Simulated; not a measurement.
# Ba8Zr8HO24: results and run times by method

The system is a supercell of composition Ba8Zr8HO24 with a charge of +1 per cell. A run at the HSE06 level (41 atoms, 1×1×1 k mesh) finished in 16 s, on one NVIDIA H100 GPU and 2 threads of an AMD EPYC 7R13 (Zen 3). Every run below took under five minutes.

Cell: 41 atoms, edges of 8.362 Å, angles of 90°, 14.26 Å³ per atom. Single points with forces, populations and analysis of states, run with an electronic-structure code. Settings: no spin polarisation. Each run used one NVIDIA H100 GPU and 2 threads of an AMD EPYC 7R13 (Zen 3).

| Method | Basis | k mesh | Gap (eV) | Largest force (eV/Å) | Wall time | Notes |
| --- | --- | --- | --- | --- | --- | --- |
| PBE | PAW, 420 eV | 1×1×1 shifted | 4.06 | 0.258 | 3.3 s | symmetry off |
| PBEsol | PAW, 420 eV | 1×1×1 | 3.05 | 0.888 | 4.1 s |  |
| r²SCAN | PAW, 500 eV | 1×1×1 shifted | 4.57 | 0.732 | 6.1 s | symmetry off |
| HSE06 | PAW, 420 eV | 1×1×1 | 4.63 | 1.060 | 16 s |  |

No ratio to PBE is drawn for r²SCAN or HSE06, since the runs differ in settings. From PBEsol to HSE06 the gap goes from 3.05 to 4.63 eV.

Another structure of this composition, at the start: 41 atoms, edges of 8.400 Å, angles of 90°, 14.46 Å³ per atom. Relaxations of the atoms, run with an electronic-structure code. Settings: a 2×2×2 shifted k mesh; no spin polarisation.

| Method | Basis | Gap (eV) | Wall time | Hardware |
| --- | --- | --- | --- | --- |
| PBE | PAW, 420 eV | 4.01 | 49 s | 4 threads, Intel Xeon 6975P-C (Granite Rapids) |
| r²SCAN | PAW, 500 eV | 4.51 | 2.2 min | 4 threads, Intel Xeon Platinum 8488C (Sapphire Rapids) |

No ratio is drawn from the two times, since the runs differ in hardware and settings.

The HSE06 run was launched with `dft run in.yaml --threads 2 --pin off --max-ram 30400MiB --runs-dir r --events-out ev --progress --plain --backend cuda --devices 0, --max-vram 18GiB`.

Times are wall-clock times, each measured once on a shared host, where other jobs can slow it. Other jobs may have used the GPU too. The times of the program are those of a development build of December 2026. Gaps lie between the cell's highest filled and lowest empty level on the k mesh. The 1×1×1 mesh is coarse, and a denser one would cost more. The results hold for the settings shown, and need not be converged.
